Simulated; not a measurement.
# How long does PBE0 take for CH2NSb?

CH2NSb (SMILES N#[C][SbH2]) has 5 atoms, and is taken here as neutral and with spin multiplicity 3, which need not be its ground state. A run at the PBE0/def2-TZVPD level (148 basis functions) needed 6.0 s, on 2 threads of an Intel Xeon 6975P-C (Granite Rapids). Every run below took under ten seconds.

Neighbour distances: C–Sb 2.13 Å, C–N 1.15 Å, Sb–H 1.71 Å. Single point, run with an electronic-structure code. Settings: def2-TZVPD (148 functions); unrestricted; core potential. PBE0 took 6.0 s on 2 threads of an Intel Xeon 6975P-C (Granite Rapids). Result: energy −334.02477 hartree.

Another geometry was used too. Neighbour distances: C–Sb 2.10 Å, C–N 1.14 Å, Sb–H 1.69 Å. Single point, computed with an electronic-structure code. Settings: def2-SVP (64 functions); unrestricted; no search from other starts; core potential. r²SCAN-D4 took 1.4 s on 2 threads of an Intel Xeon 6975P-C (Granite Rapids). Result: energy −334.04238 hartree.

The PBE0/def2-TZVPD run was launched with `dft run input.yaml --threads 2 --pin off --max-ram 4350MiB --events-out events.jsonl --progress --plain --runs-dir runs`.

Times are wall-clock times, each measured once on a host shared with other jobs, which makes it rough. The program was a development build of December 2026, and later builds may differ in speed. Unless noted, its times include a search for a lower state from other starts. The results hold for the settings shown, and need not be converged.
